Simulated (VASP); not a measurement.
# The cost of calculations on Si24H8O3

The system is a slab of composition Si24H8O3. A run at the r²SCAN level (35 atoms, 3×3×1 k mesh) finished in 2.0 h in VASP, with 1 MPI rank on an AMD EPYC (Zen 5).

Cell: 35 atoms, edges of 7.681, 7.681 and 24.055 Å, angles of 90°, 90° and 60°. Single point with forces and stress, computed with VASP 6.6.1. Settings: plane waves to 520 eV with PAW (H, O, Si); a 4×4×1 k mesh; no spin polarisation. PBE took 64 min with 1 MPI rank on an Intel Xeon. Result: gap 1.19 eV, largest force 0.228 eV/Å.

Another structure of this composition: 35 atoms, edges of 7.681, 7.681 and 25.055 Å, angles of 90°, 90° and 60°. Single point with forces, stress and fields on a grid, computed with VASP 6.6.1. Settings: plane waves to 580 eV with PAW (H, O, Si); a 3×3×1 k mesh; no spin polarisation. r²SCAN took 2.0 h with 1 MPI rank on an AMD EPYC (Zen 5). Result: gap 1.40 eV, largest force 0.314 eV/Å.

The time of r²SCAN includes a first step with PBE, which took 33 min.

Each step of the r²SCAN run was launched with `mpirun -np 1 vasp_std > vasp.out`.

Each time is the wall time of a single run on a host shared with other jobs, which makes it rough. Gaps lie between the cell's highest filled and lowest empty level on the k mesh. Results belong to these settings; their convergence is not shown here.
